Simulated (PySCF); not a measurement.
# C8H10: results and run times by method

C8H10 (SMILES C=C=C(C=C)CC=C) has 18 atoms, and is taken here as neutral and with spin multiplicity 1. An NMR calculation at the PBE0/pcSseg-1 level (186 basis functions) took 59 s in PySCF, on 1 thread of an Intel Xeon at 2.5 GHz. Every run below took under five minutes.

Neighbour distances: C–C 1.31 to 1.52 Å, C–H 1.09 to 1.10 Å. TDDFT calculation with polarisability, computed with PySCF 2.14.0 (with in-house routines). Settings: def2-SVPD (240 functions); density fitting; continuum solvent, chloroform. CAM-B3LYP (6 singlets) took 1.9 min on 1 thread of an Intel Xeon at 2.5 GHz. Result: lowest singlet excitation 5.46 eV, HOMO–LUMO gap 8.16 eV.

The geometry is the same as above. NMR calculation, run with PySCF 2.14.0 (with in-house routines). Settings: pcSseg-1 (186 functions); density fitting; continuum solvent, water. PBE0 took 59 s on 1 thread of an Intel Xeon at 2.5 GHz. Result: mean C shielding 60.5 ppm, mean H shielding 26.08 ppm, HOMO–LUMO gap 5.89 eV.

Times are wall-clock times, each measured once on a shared host, where other jobs can slow it. The results hold for the settings shown, and need not be converged.
